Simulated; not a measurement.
# C2H7GaMg: results and run times by method

C2H7GaMg (SMILES [CH3][GaH][CH2][MgH]) has 11 atoms, and is taken here as neutral and with spin multiplicity 1. A run at the CCSD(T)/def2-SVP level (113 basis functions) took 16 s, on 2 threads of an Intel Xeon at 2.7 GHz. Every run below took under a minute.

Neighbour distances include: Ga–C 1.93 to 1.98 Å, Mg–C 2.10 Å, Ga–H 1.58 Å, Mg–H 1.70 Å. Single points, computed with an electronic-structure code. Each run used 2 threads of an Intel Xeon at 2.7 GHz.

| Method | Basis | Energy (hartree) | Correlation energy (hartree) | HOMO–LUMO gap (eV) | Dipole (D) | Wall time | Notes |
| --- | --- | --- | --- | --- | --- | --- | --- |
| PBE0 | def2-TZVPD (226 functions) | −2204.89390 | – | 5.78 | 1.08 | 8.7 s | also forces |
| MP2 | def2-TZVPP (240 functions) | −2203.46807 | −0.80283 | – | – | 6.6 s | 12 frozen orbitals |
| CCSD(T) | def2-SVP (113 functions) | −2202.86573 | −0.60839 | – | – | 16 s | 12 frozen orbitals |

No ratio to PBE0/def2-TZVPD is drawn for MP2/def2-TZVPP or CCSD(T)/def2-SVP, since the runs differ in settings.

The CCSD(T)/def2-SVP run was launched with `dft run input.yaml --threads 2 --pin off --max-ram 4350MiB --events-out events.jsonl --progress --plain --runs-dir runs`.

Each time is the wall time of a single run on a shared host, where other jobs can slow it. The times of the program are those of a development build of December 2026. Unless noted, its times include a search for a lower state from other starts. The results hold for the settings shown, and need not be converged.
